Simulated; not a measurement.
# How long does r²SCAN take for CH2CuFO2?

CH2CuFO2 (SMILES O=C(F)[OH+][CuH-]) has 7 atoms, and is taken here as neutral and with spin multiplicity 1. A run at the r²SCAN-D4/def2-SVP level (97 basis functions) took 3.9 s, on 1 thread of an Arm Neoverse V1.

Neighbour distances include: Cu–O 1.98 Å, C–F 1.36 Å, C–O 1.17 to 1.33 Å, Cu–H 1.43 Å. Single points, computed with an electronic-structure code. Hardware for each run: 1 thread of an Arm Neoverse V1.
- r²SCAN-D4 (def2-SVP, 97 functions; no search from other starts): 3.9 s; energy −1929.49921 hartree
- HF (STO-3G, 40 functions): 2.1 s; energy −1904.43744 hartree

No ratio is drawn from the two times, since the runs differ in settings.

The r²SCAN-D4/def2-SVP run was launched with `dft run input.yaml --threads 1 --pin off --max-ram 2610MiB --events-out events.jsonl --progress --plain --runs-dir runs`.

Each time is the wall time of a single run on a shared host, where other jobs can slow it. The times of the program are those of a development build of December 2026. Unless noted, its times include a search for a lower state from other starts. Results belong to these settings; their convergence is not shown here.
